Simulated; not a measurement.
# What PBE and HSE06 cost for VSi46C48

The system is a supercell of composition VSi46C48 with a charge of −2 per cell. A run at the HSE06 level (95 atoms, 1×1×1 shifted k mesh) took 3.8 min, on 8 threads of an Intel Xeon 6975P-C (Granite Rapids), building on an earlier run.

Cell: 95 atoms, edges of 10.718, 10.718 and 10.129 Å, angles of 90°, 90° and 120°, 10.61 Å³ per atom. Single points with forces, run with an electronic-structure code. Settings: spin-polarised; total moment held. Each run used 8 threads of an Intel Xeon 6975P-C (Granite Rapids).

| Method | Basis | k mesh | Gap (eV) | Largest force (eV/Å) | Net moment (μB) | Wall time | Notes |
| --- | --- | --- | --- | --- | --- | --- | --- |
| PBE | PAW (an earlier set), 420 eV | 2×2×2 shifted | none | 0.097 | 3.00 | 50 s | started from an earlier run; also populations, field gradients and analysis of states |
| r²SCAN | PAW (an earlier set), 500 eV | 1×1×1 shifted | 0.09 | 0.192 | 3.00 | 25 s |  |
| HSE06 | PAW (an earlier set), 420 eV | 1×1×1 shifted | – | 0.449 | – | 3.8 min | started from an earlier run; also populations, field gradients and analysis of states |

No ratio to PBE is drawn for r²SCAN or HSE06, since the runs differ in settings. At one k point in this cell, the results of HSE06 may be off.

The HSE06 run was launched with `dft run input.yaml --threads 8 --pin off --max-ram 19783MiB --backend cpu --events-out ev --progress --plain --runs-dir out`.

Times are wall-clock times, each measured once on a host shared with other jobs, which makes it rough. The program was a development build of December 2026, and later builds may differ in speed. With spin, its times can include a search for a lower state. Gaps lie between the cell's highest filled and lowest empty level on the k mesh. Some runs may not have reached the lowest state. Results belong to these settings; their convergence is not shown here.
